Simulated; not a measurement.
# How long does r²SCAN take for C3H7BN2Si?

C3H7BN2Si (SMILES Bc1ncc([SiH3])[nH]1) has 14 atoms, and is taken here as neutral and with spin multiplicity 1. A run at the r²SCAN-D4/def2-SVP level (137 basis functions) finished in 11 s, on 2 threads of an Intel Xeon at 2.5 GHz (Skylake/Cascade Lake). Every run below took under a minute.

Neighbour distances include: Si–C 1.87 Å, C–N 1.33 to 1.37 Å, C–C 1.39 Å, B–C 1.52 Å. Single points, run with an electronic-structure code. Hardware for each run: 2 threads of an Intel Xeon at 2.5 GHz (Skylake/Cascade Lake).

| Method | Basis | Energy (hartree) | HOMO–LUMO gap (eV) | Wall time | Notes |
| --- | --- | --- | --- | --- | --- |
| r²SCAN-D4 | def2-SVP (137 functions) | −541.90669 | 3.78 | 11 s | no search from other starts |
| HF | STO-3G (46 functions) | −533.73508 | – | 3.3 s |  |

No cost ratio is given, since the runs differ in settings. A busy host probably lengthened the run of HF/STO-3G.

The r²SCAN-D4/def2-SVP run was launched with `dft run input.yaml --threads 2 --pin off --max-ram 5220MiB --events-out events.jsonl --progress --plain --runs-dir runs`.

Each time is the wall time of a single run on a shared host, where other jobs can slow it. The times of the program are those of a development build of December 2026. Unless noted, its times include a search for a lower state from other starts. Results belong to these settings; their convergence is not shown here.
